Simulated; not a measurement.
# What PBE and CCSD(T) cost for Na7S3

Na7S3 has 10 atoms, and is taken here with a charge of +1 and with spin multiplicity 1. A run at the CCSD(T)/def2-SVP level (159 basis functions) took 3.5 min, on 4 threads of an Arm Neoverse N1, building on an earlier run. Every run below took under five minutes.

Neighbour distances: Na–S 2.49 to 2.90 Å, Na–Na 3.09 to 4.04 Å. Single points, computed with an electronic-structure code. Settings: no search from other starts; started from an earlier run. Hardware for each run: 4 threads of an Arm Neoverse N1.

| Method | Basis | Energy (hartree) | Correlation energy (hartree) | HOMO–LUMO gap (eV) | Wall time | Notes |
| --- | --- | --- | --- | --- | --- | --- |
| LDA | def2-TZVP (335 functions) | −2320.89867 | – | 2.21 | 8.5 s |  |
| PBE-D4 | def2-TZVP (335 functions) | −2329.58785 | – | 2.10 | 18 s | also forces |
| r²SCAN-D4 | def2-TZVP (335 functions) | −2330.63489 | – | 2.74 | 37 s |  |
| HF | def2-TZVP (335 functions) | −2325.86694 | – | 7.27 | 26 s |  |
| BHLYP-D4 | def2-TZVP (335 functions) | −2330.86002 | – | 4.81 | 37 s |  |
| PBE0-D4 | def2-TZVP (335 functions) | −2329.78916 | – | 3.60 | 40 s |  |
| MP2 | def2-TZVP (335 functions) | −2327.61060 | −1.74356 | – | 32 s | 22 frozen orbitals |
| CCSD(T) | def2-SVP (159 functions) | −2325.57636 | −0.49599 | – | 3.5 min | 22 frozen orbitals |

No ratio to PBE-D4/def2-TZVP is drawn for the higher levels, since the runs differ in settings.

The CCSD(T)/def2-SVP run was launched with `dft run in.yaml --threads 4 --pin off --events-out ev --progress --plain --max-ram 4787MiB`.

Times are wall-clock times, each measured once on a shared host, where other jobs can slow it. The program was a development build of December 2026, and later builds may differ in speed. The results hold for the settings shown, and need not be converged.
